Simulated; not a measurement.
C3H5BO at 2 levels of theory: results, times and hardware

C3H5BO (SMILES C=C1CBO1) has 10 atoms, and is taken here as neutral and with spin multiplicity 1. A geometry optimisation at the B3LYP/STO-3G level (30 basis functions) needed 30 s, on 1 thread of an Arm Neoverse N1. Every run below took under a minute.

Neighbour distances at the start include: C–O 1.44 Å, B–O 1.55 Å, C–C 1.27 to 1.44 Å, B–C 1.59 Å. Geometry optimisations, computed with an electronic-structure code.

Method  Basis                    Energy (hartree)  Dipole (D)  Wall time  Hardware
PBE-D4  def2-SVP (95 functions)  −216.95824        1.40        13 s       2 threads, Arm Neoverse V2
B3LYP   STO-3G (30 functions)    −214.63311        0.98        30 s       1 thread, Arm Neoverse N1

No cost ratio is given, since the runs differ in hardware and settings.

The B3LYP/STO-3G run was launched with:
    dft run input.yaml --threads 1 --pin off --max-ram 2048MiB --backend cpu --events-out ev --progress --plain --runs-dir out

Times are wall-clock times, each measured once on a host shared with other jobs, which makes it rough. The times of the program are those of a development build of December 2026. Unless noted, its times include a search for a lower state from other starts. Results belong to these settings; their convergence is not shown here.
